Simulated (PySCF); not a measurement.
C4H7ClO2 at 2 levels of theory: results, times and hardware

C4H7ClO2 (SMILES ClC1COCOC1) has 14 atoms, and is taken here as neutral and with spin multiplicity 1. A run at the B3LYP/def2-TZVP level (265 basis functions) took 49 s in PySCF, on 1 thread of an Intel Xeon at 2.5 GHz. Every run below took under a minute.

Neighbour distances: C–Cl 1.78 Å, C–O 1.39 to 1.40 Å, C–C 1.52 Å, C–H 1.10 to 1.11 Å. Single points, run with PySCF 2.14.0 (with in-house routines). Settings: density fitting; continuum solvent, chloroform. Each run used 1 thread of an Intel Xeon at 2.5 GHz.

Method  Basis                      Energy (hartree)  HOMO–LUMO gap (eV)  Dipole (D)  Wall time
HF      6-311G** (176 functions)   −764.84453        15.92               1.26        9.9 s
B3LYP   def2-TZVP (265 functions)  −767.42449        8.09                0.99        49 s

No ratio is drawn from the two times, since the runs differ in settings.

Times are wall-clock times, each measured once on a shared host, where other jobs can slow it. Results belong to these settings; their convergence is not shown here.
